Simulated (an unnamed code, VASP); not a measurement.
# How long does r²SCAN take for ZnPS3?

The system is a crystal of composition ZnPS3. A relaxation of cell and atoms at the r²SCAN+rVV10 level (10 atoms, 4×4×4 k mesh) finished in 20 min in VASP, with 1 MPI rank on an Intel Xeon.

Starting cell: 10 atoms, space group Pm-3m, edges of 6.291 Å, angles of 60°, 17.61 Å³ per atom. Relaxation of cell and atoms, run with VASP 6.6.1. Settings: plane waves to 550 eV with PAW (P, S, Zn); a 4×4×4 k mesh; no spin polarisation. r²SCAN+rVV10 took 20 min with 1 MPI rank on an Intel Xeon. Result: relaxed volume 17.88 Å³/atom, no gap.

The time of r²SCAN+rVV10 includes a first relaxation with PBE, which took 1.8 min.

Starting cell: 10 atoms, space group Fm-3m, edges of 6.838 Å, angles of 60°, 22.60 Å³ per atom. Relaxation of cell and atoms, computed with the unnamed code. Further output: fields on a grid. Settings: plane waves to 420 eV with PAW; a 4×4×4 k mesh; no spin polarisation; PBEsol. Result: relaxed volume 17.61 Å³/atom, no gap.

Each step of the r²SCAN+rVV10 run was launched with `mpirun -np 1 vasp_std > vasp.out`.

Each time is the wall time of a single run on a host shared with other jobs, which makes it rough. Results belong to these settings; their convergence is not shown here.
